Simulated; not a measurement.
# How long does CCSD take for CHClGa?

CHClGa has 4 atoms, and is taken here as neutral and with spin multiplicity 6, which need not be its ground state. A run at the CCSD/6-31G* level (71 basis functions) finished in 5.5 s, on 1 thread of an Arm Neoverse V1. Every run below took under a minute.

Neighbour distances: Ga–Cl 2.14 Å, Ga–C 1.93 Å, Ga–H 1.55 Å. Single points, run with an electronic-structure code. Each run used 1 thread of an Arm Neoverse V1.

| Method | Basis | Energy (hartree) | Correlation energy (hartree) | Dipole (D) | Wall time | Notes |
| --- | --- | --- | --- | --- | --- | --- |
| PBE | cc-pVDZ (64 functions) | −2422.81529 | – | – | 16 s | unrestricted |
| r²SCAN | cc-pVDZ (64 functions) | −2423.29576 | – | 1.56 | 46 s | unrestricted; also forces |
| HF | cc-pVDZ (64 functions) | −2420.85715 | – | – | 10 s | unrestricted |
| B3LYP | cc-pVDZ (64 functions) | −2423.40395 | – | – | 13 s | unrestricted |
| r²SCANh | cc-pVDZ (64 functions) | −2423.28112 | – | – | 37 s | unrestricted |
| ωB97X-V | cc-pVDZ (64 functions) | −2423.06354 | – | – | 45 s | unrestricted |
| B2PLYP | cc-pVDZ (64 functions) | −2422.73081 | – | – | 21 s | 20 frozen orbitals; unrestricted |
| MP2 | cc-pVDZ (64 functions) | −2421.08329 | −0.23401 | – | 21 s | 20 frozen orbitals; restricted open-shell; density fitting |
| RPA@PBE | cc-pVDZ (64 functions) | −2421.28328 | −0.47493 | – | 23 s | 20 frozen orbitals; unrestricted |
| SC-NEVPT2(13,11) | cc-pVDZ (64 functions) | −2421.08355 | – | – | 31 s | frozen core; restricted open-shell |
| CCSD | 6-31G* (71 functions) | −2420.84202 | −0.26919 | – | 5.5 s | 20 frozen orbitals; restricted open-shell; no search from other starts |

No ratio to PBE/cc-pVDZ is drawn for the higher levels, because of different settings or searches for a lower state. The T1 diagnostic reaches 0.071, so coupled cluster is less dependable here than usual.

The CCSD/6-31G* run was launched with `dft run in.yaml --threads 1 --pin off --events-out ev --progress --plain --max-ram 2393MiB`.

Each time is the wall time of a single run on a shared host, where other jobs can slow it. The program was a development build of December 2026, and later builds may differ in speed. Unless noted, its times include a search for a lower state from other starts. Results belong to these settings; their convergence is not shown here.
